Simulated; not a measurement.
# C14H14: results and run times by method

C14H14 has 28 atoms, and is taken here with a charge of +1 and with spin multiplicity 2. A run at the revPBE0-D3(BJ)/x2c-TZVPPall level (630 basis functions) took 29 s, on one NVIDIA H100 GPU and 10 threads of an AMD EPYC 7R13 (Zen 3). Every run below took under a minute.

Neighbour distances: C–C 1.39 to 1.54 Å, C–H 1.08 to 1.09 Å. Single points, computed with an electronic-structure code. Settings: unrestricted.

| Method | Basis | Energy (hartree) | Wall time | Hardware |
| --- | --- | --- | --- | --- |
| PBEsol | cc-pVDZ (266 functions) | −538.61406 | 27 s | 10 threads, AMD EPYC 7R13 (Zen 3) |
| revPBE0-D3(BJ) | x2c-TZVPPall (630 functions) | −541.86709 | 29 s | 1 × NVIDIA H100 + 10 threads, AMD EPYC 7R13 (Zen 3) |

No cost ratio is given, since the runs differ in hardware and settings.

The revPBE0-D3(BJ)/x2c-TZVPPall run was launched with `dft run in.yaml --threads 10 --pin off --events-out ev --progress --plain --max-ram 110592MiB --backend cuda --devices 0, --max-vram 75GiB`.

Each time is the wall time of a single run on a shared host, where other jobs can slow it. The program was a development build of December 2026, and later builds may differ in speed. Unless noted, its times include a search for a lower state from other starts. The results hold for the settings shown, and need not be converged.
